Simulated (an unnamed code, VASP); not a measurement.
# Timings for Na2TlCl3: r²SCAN

The system is a crystal of composition Na2TlCl3. A relaxation of cell and atoms at the r²SCAN+rVV10 level (6 atoms, 6×6×6 k mesh) needed 3.5 h in VASP, with 1 MPI rank on an Intel Xeon (Emerald Rapids).

Starting cell: 6 atoms, space group Imm2, edges of 7.981 Å, angles of 147.4°, 58.7° and 132.6°, 33.31 Å³ per atom. Relaxation of cell and atoms, run with VASP 6.6.1. Settings: plane waves to 550 eV with PAW (Cl, Na_pv, Tl_d); a 6×6×6 k mesh; no spin polarisation. r²SCAN+rVV10 took 3.5 h with 1 MPI rank on an Intel Xeon (Emerald Rapids). Result: relaxed volume 32.58 Å³/atom, gap 3.87 eV.

The time of r²SCAN+rVV10 includes a first relaxation with PBE, which took 29 min.

Starting cell: 12 atoms, space group P1, edges of 7.976, 15.962 and 8.011 Å, angles of 147.1°, 59.2° and 132.7°, 33.53 Å³ per atom. Relaxation of cell and atoms, computed with the unnamed code. Settings: plane waves to 420 eV with PAW; a 4×4×4 k mesh; no spin polarisation; PBEsol. Result: relaxed volume 33.29 Å³/atom, gap 3.66 eV.

Each step of the r²SCAN+rVV10 run was launched with `mpirun -np 1 vasp_std > vasp.out`.

Each time is the wall time of a single run on a shared host, where other jobs can slow it. The unnamed code was a development build of December 2026. Gaps are read on the k mesh, which can miss the band edges. Results belong to these settings; their convergence is not shown here.
